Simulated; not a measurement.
What r²SCAN and CCSD(T) cost for C6H3BrS

C6H3BrS (SMILES C#Cc1cc(Br)cs1) has 11 atoms, and is taken here as neutral and with spin multiplicity 1. A run at the CCSD(T)/def2-SVP level (149 basis functions) took 35 s, on 4 threads of an Arm Neoverse V2. Every run below took under a minute.

Neighbour distances: C–Br 1.89 Å, C–S 1.73 to 1.76 Å, C–C 1.23 to 1.42 Å, C–H 1.08 to 1.10 Å. Single points, run with an electronic-structure code. Each one ran with 4 threads of an Arm Neoverse V2.

Method   Basis                       Energy (hartree)  Correlation energy (hartree)  Wall time  Notes
MP2      def2-TZVPP (318 functions)  −3200.28160       −1.38101                      9.3 s      20 frozen orbitals
CCSD(T)  def2-SVP (149 functions)    −3199.40543       −1.21501                      35 s       20 frozen orbitals

No cost ratio is given, since the runs differ in settings.

Another geometry was used too. Neighbour distances: C–Br 1.89 Å, C–S 1.72 to 1.74 Å, C–C 1.20 to 1.41 Å, C–H 1.05 to 1.07 Å. Single point, computed with an electronic-structure code. Settings: def2-SVP (149 functions); no search from other starts. r²SCAN-D4 took 2.3 s on 4 threads of an Arm Neoverse V2. Result: energy −3201.93616 hartree.

The CCSD(T)/def2-SVP run was launched with:
    dft run input.yaml --threads 4 --pin off --max-ram 7830MiB --events-out events.jsonl --progress --plain --runs-dir runs

Each time is the wall time of a single run on a host shared with other jobs, which makes it rough. The program was a development build of December 2026, and later builds may differ in speed. Unless noted, its times include a search for a lower state from other starts. The results hold for the settings shown, and need not be converged.
